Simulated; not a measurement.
# C2H6CuO: results and run times by method

C2H6CuO (SMILES C[O+](C)[Cu]) has 10 atoms, and is taken here with a charge of +1 and with spin multiplicity 1. A run at the r²SCAN-D4/def2-SVP level (103 basis functions) finished in 2.1 s, on 2 threads of an Arm Neoverse V1.

Neighbour distances: Cu–O 1.96 Å, C–O 1.44 Å, C–H 1.09 Å. Single points, computed with an electronic-structure code. Each run used 2 threads of an Arm Neoverse V1.

| Method | Basis | Energy (hartree) | Wall time | Notes |
| --- | --- | --- | --- | --- |
| r²SCAN-D4 | def2-SVP (103 functions) | −1794.83349 | 2.1 s | no search from other starts |
| HF | STO-3G (39 functions) | −1772.32190 | 0.97 s |  |

No ratio is drawn from the two times, since the runs differ in settings.

The r²SCAN-D4/def2-SVP run was launched with `dft run input.yaml --threads 2 --pin off --max-ram 4350MiB --events-out events.jsonl --progress --plain --runs-dir runs`.

Times are wall-clock times, each measured once on a host shared with other jobs, which makes it rough. The times of the program are those of a development build of December 2026. Unless noted, its times include a search for a lower state from other starts. Results belong to these settings; their convergence is not shown here.
